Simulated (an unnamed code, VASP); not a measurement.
# Timings for SnSi3: PBEsol and HSE06

The system is a periodic cell of composition SnSi3. A run at the HSE06 level (64 atoms, 1×1×1 k mesh) took 8.1 min in the unnamed code, on 7 threads of an Arm Neoverse V2.

Cell: 64 atoms, space group P1, edges of 11.408 Å, angles of 90°, 23.20 Å³ per atom. Single point with forces, populations and analysis of states, computed with the unnamed code. Settings: plane waves to 420 eV with PAW; a 1×1×1 k mesh; no spin polarisation. HSE06 took 8.1 min on 7 threads of an Arm Neoverse V2. Result: gap 0.89 eV, largest force 0.111 eV/Å.

The cell is the same as above. Single point with forces and stress, run with VASP 6.6.1. Settings: plane waves to 520 eV with PAW (Si, Sn_d); a 1×1×1 shifted k mesh; no spin polarisation. PBEsol result: gap 0.99 eV, pressure 0.0 GPa, largest force 0.023 eV/Å.

The HSE06 run was launched with `dft run in.yaml --threads 7 --pin off --max-ram 13300MiB --runs-dir r --events-out ev --progress --plain`.

Times are wall-clock times, each measured once on a host shared with other jobs, which makes it rough. The unnamed code was a development build of December 2026, and later builds may differ in speed. Gaps are read on the k mesh, which can miss the band edges. Results belong to these settings; their convergence is not shown here.
